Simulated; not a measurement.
C8H4Zr at 11 levels of theory: results, times and hardware

C8H4Zr (SMILES C#[C][Zr]([C]#C)([C]#C)[C]#C) has 13 atoms, and is taken here as neutral and with spin multiplicity 1. A run at the CCSD(T)/def2-TZVPP level (360 basis functions) needed 36 s, on one NVIDIA H100 GPU and 2 threads of an AMD EPYC 7R13 (Zen 3). Every run below took under a minute.

Neighbour distances: Zr–C 2.17 Å, C–C 1.22 Å, C–H 1.07 Å. Single points, run with an electronic-structure code. Settings: core potential. Hardware for each run: one NVIDIA H100 GPU and 2 threads of an AMD EPYC 7R13 (Zen 3).

Method        Basis                       Energy (hartree)  Correlation energy (hartree)  HOMO–LUMO gap (eV)  Wall time  Notes
LDA           def2-TZVPP (360 functions)  −351.21228        –                             3.49                3.0 s
revPBE-D4     def2-TZVPP (360 functions)  −354.18911        –                             3.55                3.4 s
B97M-V        def2-TZVPP (360 functions)  −354.22634        –                             3.92                5.5 s
r²SCAN-D4     def2-TZVPP (360 functions)  −354.03232        –                             3.90                4.6 s      also forces
CAM-B3LYP-D4  def2-TZVPP (360 functions)  −353.98273        –                             7.79                4.9 s
HSE06-D4      def2-TZVPP (360 functions)  −353.77509        –                             4.67                4.4 s
PBE0-D4       def2-TZVPP (360 functions)  −353.79365        –                             5.44                3.5 s
B2PLYP        def2-TZVPP (360 functions)  −353.85812        –                             –                   6.0 s      8 frozen orbitals
MP2           def2-QZVPP (657 functions)  −353.38629        −1.64833                      –                   16 s       8 frozen orbitals
RPA@PBE       def2-TZVPP (360 functions)  −354.00924        −2.38810                      –                   6.5 s      8 frozen orbitals
CCSD(T)       def2-TZVPP (360 functions)  −353.35709        −1.63406                      –                   36 s       8 frozen orbitals

No ratio to LDA/def2-TZVPP is drawn for the higher levels, because of different settings or a GPU on a shared host.

The CCSD(T)/def2-TZVPP run was launched with:
    dft run in.yaml --threads 2 --pin off --events-out ev --progress --plain --max-ram 22528MiB --backend cuda --devices 0, --max-vram 18GiB

Times are wall-clock times, each measured once on a shared host, where other jobs can slow it. Other jobs may have used the GPU too. The program was a development build of December 2026, and later builds may differ in speed. Unless noted, its times include a search for a lower state from other starts. Results belong to these settings; their convergence is not shown here.
